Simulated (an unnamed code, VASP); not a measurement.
# Timings for Na2MgAlF7: r²SCAN, HSE06 and more

The system is a periodic cell of composition Na2MgAlF7. A run at the HSE06 level (22 atoms, 2×2×2 k mesh) finished in 1.7 min in the unnamed code, on 6 threads of an Intel Xeon Platinum 8488C (Sapphire Rapids).

Cell: 22 atoms, space group Imma, edges of 7.112 Å, angles of 120.8°, 90.9° and 118.2°, 11.64 Å³ per atom. Single points with forces, stress, DOS, Bader charges, populations and fields on a grid, computed with the unnamed code. Settings: no spin polarisation. Each run used 6 threads of an Intel Xeon Platinum 8488C (Sapphire Rapids).
- r²SCAN (plane waves to 500 eV with PAW (an earlier set); 4×4×4 mesh; also bands on a path): 50 s; gap 7.82 eV, pressure 0.0 GPa, largest force 0.002 eV/Å
- HSE06 (plane waves to 420 eV with PAW (an earlier set); 2×2×2 mesh; also bands on a path): 1.7 min; gap 9.21 eV, pressure 1.0 GPa, largest force 0.053 eV/Å
- PBE0 (plane waves to 420 eV with PAW (an earlier set); 2×2×2 mesh): 52 s; gap 9.99 eV, pressure 1.0 GPa, largest force 0.056 eV/Å

No ratio to r²SCAN is drawn for HSE06 or PBE0, since the runs differ in settings.

The cell is the same as above. Single point with forces and stress, computed with VASP 6.6.1. Settings: plane waves to 520 eV with PAW (Al, F, Mg, Na_pv); a 2×2×2 k mesh; no spin polarisation; HSE06 (PRECFOCK = Fast) on one NVIDIA H100 GPU and 4 MPI ranks on an AMD EPYC 7R13 (Zen 3). Result: gap 9.18 eV, pressure 1.0 GPa, largest force 0.045 eV/Å.

Starting cell: 22 atoms, edges of 7.109 Å, angles of 120.5°, 118.4° and 91°, 11.64 Å³ per atom. Relaxation of cell and atoms, computed with the unnamed code. Settings: plane waves to 500 eV with PAW (an earlier set); a 4×4×4 k mesh; no spin polarisation. r²SCAN took 1.7 min on 6 threads of an Intel Xeon Platinum 8375C (Ice Lake). Result: relaxed volume 11.64 Å³/atom, gap 7.82 eV.

The HSE06 (unnamed code) run was launched with `dft run input.yaml --threads 6 --pin off --max-ram 14336MiB --backend cpu --events-out ev --progress --plain --runs-dir out`.

Times are wall-clock times, each measured once on a shared host, where other jobs can slow it. The unnamed code was a development build of December 2026, and later builds may differ in speed. Gaps are read on the k mesh, which can miss the band edges. The results hold for the settings shown, and need not be converged.
